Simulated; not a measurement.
# How long does CCSDT(Q) take for GeSiO?

GeSiO has 3 atoms, and is taken here as neutral and with spin multiplicity 3, which need not be its ground state. A run at the CCSDT(Q)/cc-pVDZ level (59 basis functions) needed 55 s, on 1 thread of an Arm Neoverse V1. Every run below took under a minute.

Neighbour distances: Ge–Si 2.34 Å, Si–O 1.52 Å. Single points, computed with an electronic-structure code. Each one ran with 1 thread of an Arm Neoverse V1.

| Method | Basis | Energy (hartree) | Correlation energy (hartree) | Wall time | Notes |
| --- | --- | --- | --- | --- | --- |
| PBE | cc-pVDZ (59 functions) | −2441.12090 | – | 2.1 s | unrestricted |
| r²SCAN | cc-pVDZ (59 functions) | −2441.57801 | – | 6.5 s | unrestricted |
| HF | cc-pVDZ (59 functions) | −2439.09299 | – | 2.3 s | unrestricted |
| B3LYP | cc-pVDZ (59 functions) | −2441.71111 | – | 3.1 s | unrestricted |
| PBE0 | cc-pVDZ (59 functions) | −2441.18444 | – | 3.1 s | unrestricted |
| ωB97M-V | cc-pVDZ (59 functions) | −2441.50066 | – | 15 s | unrestricted |
| B2PLYP | cc-pVDZ (59 functions) | −2441.05008 | – | 6.0 s | 20 frozen orbitals; unrestricted |
| MP2 | def2-SVP (64 functions) | −2439.16458 | −0.46648 | 3.6 s | 15 frozen orbitals; restricted open-shell |
| RPA@PBE | cc-pVDZ (59 functions) | −2439.58382 | −0.53588 | 4.1 s | 20 frozen orbitals; unrestricted |
| CCSD(T) | cc-pVDZ (59 functions) | −2439.45445 | −0.36145 | 10 s | 20 frozen orbitals; unrestricted |
| CCSDT(Q) | cc-pVDZ (59 functions) | −2439.45824 | −0.36524 | 55 s | 20 frozen orbitals; unrestricted |

No ratio to PBE/cc-pVDZ is drawn for the higher levels, because of different settings or searches for a lower state. CCSDT(Q)/cc-pVDZ lies 3.79 millihartree below CCSD(T)/cc-pVDZ.

The CCSDT(Q)/cc-pVDZ run was launched with `dft run in.yaml --threads 1 --pin off --events-out ev --progress --plain --max-ram 2393MiB`.

Each time is the wall time of a single run on a host shared with other jobs, which makes it rough. The program was a development build of December 2026, and later builds may differ in speed. Unless noted, its times include a search for a lower state from other starts. The results hold for the settings shown, and need not be converged.
